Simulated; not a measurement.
# C2H9GaN at 3 levels of theory: results, times and hardware

C2H9GaN has 13 atoms, and is taken here as neutral and with spin multiplicity 2. A run at the PBE0-D4/def2-TZVPD level (246 basis functions) finished in 15 s, on 2 threads of an Arm Neoverse V2, building on an earlier run.

Neighbour distances: Ga–N 1.97 Å, C–N 1.43 Å, Ga–H 1.62 to 1.64 Å, C–H 1.11 to 1.13 Å. Single points, computed with an electronic-structure code. Settings: def2-TZVPD (246 functions); unrestricted; no search from other starts; started from an earlier run. Each run used 2 threads of an Arm Neoverse V2.
- PBE-D4: 9.5 s; energy −2060.72890 hartree
- r²SCAN-D4: 19 s; energy −2061.11127 hartree
- PBE0-D4: 15 s; energy −2060.78426 hartree

No ratio to PBE-D4 is drawn for r²SCAN-D4 or PBE0-D4, because of a start from an earlier run.

The PBE0-D4 run was launched with `dft run in.yaml --threads 2 --pin off --events-out ev --progress --plain --max-ram 4352MiB`.

Each time is the wall time of a single run on a host shared with other jobs, which makes it rough. The times of the program are those of a development build of December 2026. The results hold for the settings shown, and need not be converged.
